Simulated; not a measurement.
# C5H7B: results and run times by method

C5H7B (SMILES BC1(C#C)CC1) has 13 atoms, and is taken here as neutral and with spin multiplicity 1. A run at the CCSD(T)/def2-SVP level (119 basis functions) took 34 s, on 2 threads of an Intel Xeon at 2.5 GHz (Skylake/Cascade Lake). Every run below took under a minute.

Neighbour distances: C–C 1.21 to 1.56 Å, B–C 1.54 Å, C–H 1.07 to 1.09 Å, B–H 1.20 to 1.21 Å. Single points, run with an electronic-structure code. Hardware for each run: 2 threads of an Intel Xeon at 2.5 GHz (Skylake/Cascade Lake).

| Method | Basis | Energy (hartree) | Correlation energy (hartree) | Wall time | Notes |
| --- | --- | --- | --- | --- | --- |
| MP2 | def2-TZVPP (284 functions) | −218.96397 | −0.90030 | 26 s | 6 frozen orbitals |
| CCSD(T) | def2-SVP (119 functions) | −218.65292 | −0.82722 | 34 s | 6 frozen orbitals |

No ratio is drawn from the two times, since the runs differ in settings.

Another geometry was used too. Neighbour distances: C–C 1.20 to 1.53 Å, B–C 1.54 Å, C–H 1.05 to 1.08 Å, B–H 1.17 Å. Single point, run with an electronic-structure code. Settings: def2-SVP (119 functions); no search from other starts. r²SCAN-D4 took 4.8 s on 2 threads of an Intel Xeon at 2.5 GHz (Skylake/Cascade Lake). Result: energy −219.16436 hartree, HOMO–LUMO gap 4.30 eV.

The CCSD(T)/def2-SVP run was launched with `dft run input.yaml --threads 2 --pin off --max-ram 5220MiB --events-out events.jsonl --progress --plain --runs-dir runs`.

Times are wall-clock times, each measured once on a shared host, where other jobs can slow it. The times of the program are those of a development build of December 2026. Unless noted, its times include a search for a lower state from other starts. The results hold for the settings shown, and need not be converged.
